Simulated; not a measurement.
# The cost of calculations on GaSiH4Cl

GaSiH4Cl has 7 atoms, and is taken here as neutral and with spin multiplicity 1. A run at the r²SCAN-D4/def2-SVP level (88 basis functions) finished in 1.5 s, on 2 threads of an Arm Neoverse V2.

Neighbour distances include: Ga–Cl 2.32 Å, Ga–Si 2.66 Å, Si–Cl 2.17 Å, Ga–H 1.55 to 1.59 Å. Single points, computed with an electronic-structure code. Each one ran with 2 threads of an Arm Neoverse V2.
- r²SCAN-D4 (def2-SVP, 88 functions; no search from other starts): 1.5 s; energy −2676.35518 hartree
- HF (STO-3G, 40 functions): 0.16 s; energy −2643.35903 hartree

No ratio is drawn from the two times, since the runs differ in settings.

The r²SCAN-D4/def2-SVP run was launched with `dft run input.yaml --threads 2 --pin off --max-ram 4350MiB --events-out events.jsonl --progress --plain --runs-dir runs`.

Each time is the wall time of a single run on a host shared with other jobs, which makes it rough. The times of the program are those of a development build of December 2026. Unless noted, its times include a search for a lower state from other starts. The results hold for the settings shown, and need not be converged.
